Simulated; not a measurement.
# What PBE and r²SCAN cost for SbP

The system is a sheet of composition SbP. A run at the r²SCAN level (2 atoms, 12×12×1 k mesh) needed 1.8 min, on 1 thread of an Intel Xeon Platinum 8259CL (Cascade Lake).

Cell: 2 atoms, edges of 3.733, 3.733 and 26.837 Å, angles of 90°, 90° and 120°. Single points with forces, stress, bands on a path, DOS, Bader charges, populations and fields on a grid, computed with an electronic-structure code. Settings: a 12×12×1 k mesh; no spin polarisation. Hardware for each run: 1 thread of an Intel Xeon Platinum 8259CL (Cascade Lake).
- PBE (plane waves to 420 eV with PAW): 67 s; gap 1.74 eV, largest force 0.000 eV/Å
- r²SCAN (plane waves to 500 eV with PAW): 1.8 min; gap 2.02 eV, largest force 0.286 eV/Å

No cost ratio is given, since the runs differ in settings.

The r²SCAN run was launched with `dft run input.yaml --threads 1 --pin off --max-ram 2048MiB --backend cpu --events-out ev --progress --plain --runs-dir out`.

Each time is the wall time of a single run on a shared host, where other jobs can slow it. The times of the program are those of a development build of December 2026. Gaps are read on the k mesh, which can miss the band edges. Results belong to these settings; their convergence is not shown here.
